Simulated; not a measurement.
# NiSn at 2 levels of theory: results, times and hardware

The system is a crystal of composition NiSn. A run at the r²SCAN level (2 atoms, 18×18×18 k mesh) needed 56 s, on 1 thread of an Arm Neoverse V1.

Cell: 2 atoms, space group R-3m, edges of 4.263 Å, angles of 44.6°, 17.39 Å³ per atom. Single points with forces and stress, computed with an electronic-structure code. Settings: an 18×18×18 k mesh. Each run used 1 thread of an Arm Neoverse V1.
- PBE (plane waves to 420 eV with PAW; spin-polarised; also populations): 96 s; no gap, pressure 0.0 GPa
- r²SCAN (plane waves to 500 eV with PAW; no spin polarisation): 56 s; no gap, pressure −3.5 GPa

No cost ratio is given, since the runs differ in settings.

The r²SCAN run was launched with `dft run input.yaml --threads 1 --pin off --max-ram 2560MiB --backend cpu --events-out ev --progress --plain --runs-dir out`.

Each time is the wall time of a single run on a shared host, where other jobs can slow it. The program was a development build of December 2026, and later builds may differ in speed. Some runs may not have reached the lowest state. Results belong to these settings; their convergence is not shown here.
